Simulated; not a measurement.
Timings for Li2O: PBE, HSE06 and more

The system is a crystal of composition Li2O. A run at the HSE06 level (12 atoms, 4×6×4 k mesh) took 2.0 min, on one NVIDIA H100 GPU and 2 threads of an AMD EPYC 7R13 (Zen 3). Every run below took under five minutes.

Cell: 12 atoms, space group Pnma, edges of 5.054, 3.090 and 5.812 Å, angles of 90°, 7.56 Å³ per atom. Single points with forces, stress and bands on a path, computed with an electronic-structure code. Settings: no spin polarisation. Each run used one NVIDIA H100 GPU and 2 threads of an AMD EPYC 7R13 (Zen 3).

Method  Basis        k mesh  Gap (eV)  Pressure (GPa)  Largest force (eV/Å)  Wall time  Notes
PBE     PAW, 420 eV  6×8×4   5.78      3.2             0.022                 19 s
r²SCAN  PAW, 500 eV  6×8×4   6.58      0.0             0.001                 26 s       also fields on a grid
HSE06   PAW, 420 eV  4×6×4   7.49      −0.5            0.031                 2.0 min
PBE0    PAW, 420 eV  4×6×4   8.24      −0.4            0.027                 62 s

No ratio to PBE is drawn for r²SCAN, HSE06 or PBE0, since the runs differ in settings.

Starting cell: 12 atoms, space group Pnma, edges of 5.110, 3.132 and 5.902 Å, angles of 90°, 7.87 Å³ per atom. Relaxations of cell and atoms, computed with an electronic-structure code. Settings: a 4×8×4 k mesh; no spin polarisation. Each one ran with one NVIDIA H100 GPU and 2 threads of an AMD EPYC 7R13 (Zen 3).

Method  Basis        Relaxed volume (Å³/atom)  Gap (eV)  Wall time  Notes
PBEsol  PAW, 420 eV  7.60                      5.66      44 s
r²SCAN  PAW, 500 eV  7.56                      6.58      39 s       also fields on a grid

No ratio is drawn from the two times, since the runs differ in settings.

Each time is the wall time of a single run on a shared host, where other jobs can slow it. Other jobs may have used the GPU too. The program was a development build of December 2026, and later builds may differ in speed. Gaps are read on the k mesh, which can miss the band edges. The results hold for the settings shown, and need not be converged.
